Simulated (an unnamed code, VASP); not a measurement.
# Timings for Sn3Te2O: r²SCAN

The system is a crystal of composition Sn3Te2O. A run at the r²SCAN level (6 atoms, 6×6×8 k mesh) took 28 s in the unnamed code, on 1 thread of an Intel Xeon 6975P-C (Granite Rapids).

Starting cell: 6 atoms, space group P-62m, edges of 6.935, 6.935 and 4.430 Å, angles of 90°, 90° and 120°, 30.75 Å³ per atom. Relaxation of cell and atoms, computed with VASP 6.6.1. Settings: plane waves to 600 eV with PAW (O, Sn_d, Te); a 6×6×8 k mesh; no spin polarisation; PBE. Result: relaxed volume 30.72 Å³/atom, no gap.

Another cell: 6 atoms, space group P-62m, edges of 6.891, 6.891 and 4.488 Å, angles of 90°, 90° and 120°, 30.76 Å³ per atom. Single point with forces and stress, run with the unnamed code. Settings: plane waves to 500 eV with PAW; a 6×6×8 k mesh; no spin polarisation. r²SCAN took 28 s on 1 thread of an Intel Xeon 6975P-C (Granite Rapids). Result: no gap, pressure −1.1 GPa, largest force 0.238 eV/Å.

The r²SCAN run was launched with `dft run input.yaml --threads 1 --pin off --max-ram 2560MiB --backend cpu --events-out ev --progress --plain --runs-dir out`.

Each time is the wall time of a single run on a shared host, where other jobs can slow it. The unnamed code was a development build of December 2026, and later builds may differ in speed. The results hold for the settings shown, and need not be converged.
